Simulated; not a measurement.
# How long does HSE06 take for WB63N64?

The system is a supercell of composition WB63N64 with a charge of +2 per cell. A run at the HSE06 level (128 atoms, 1×1×1 shifted k mesh) took 81 s, on one NVIDIA H100 GPU and 4 threads of an AMD EPYC 7R13 (Zen 3), building on an earlier run. Every run below took under five minutes.

Cell: 128 atoms, edges of 9.953, 9.953 and 12.991 Å, angles of 90°, 90° and 120°, 8.71 Å³ per atom. Single points with forces, computed with an electronic-structure code. Settings: spin-polarised; total moment held. Each run used one NVIDIA H100 GPU and 4 threads of an AMD EPYC 7R13 (Zen 3).

| Method | Basis | k mesh | Gap (eV) | Largest force (eV/Å) | Net moment (μB) | Wall time | Notes |
| --- | --- | --- | --- | --- | --- | --- | --- |
| PBE | PAW (an earlier set), 420 eV | 2×2×2 shifted | 0.16 | 0.095 | 1.00 | 35 s | started from an earlier run; also populations, field gradients and analysis of states |
| r²SCAN | PAW (an earlier set), 500 eV | 1×1×1 shifted | 0.56 | 0.588 | 1.00 | 7.5 s |  |
| HSE06 | PAW (an earlier set), 420 eV | 1×1×1 shifted | 1.51 | 1.098 | 1.00 | 81 s | started from an earlier run; also populations, field gradients and analysis of states |

No ratio to PBE is drawn for r²SCAN or HSE06, since the runs differ in settings.

Times are wall-clock times, each measured once on a shared host, where other jobs can slow it. Other jobs may have used the GPU too. The times of the program are those of a development build of December 2026. With spin, its times can include a search for a lower state. Gaps lie between the cell's highest filled and lowest empty level on the k mesh. The 1×1×1 mesh is coarse, and a denser one would cost more. Results belong to these settings; their convergence is not shown here.
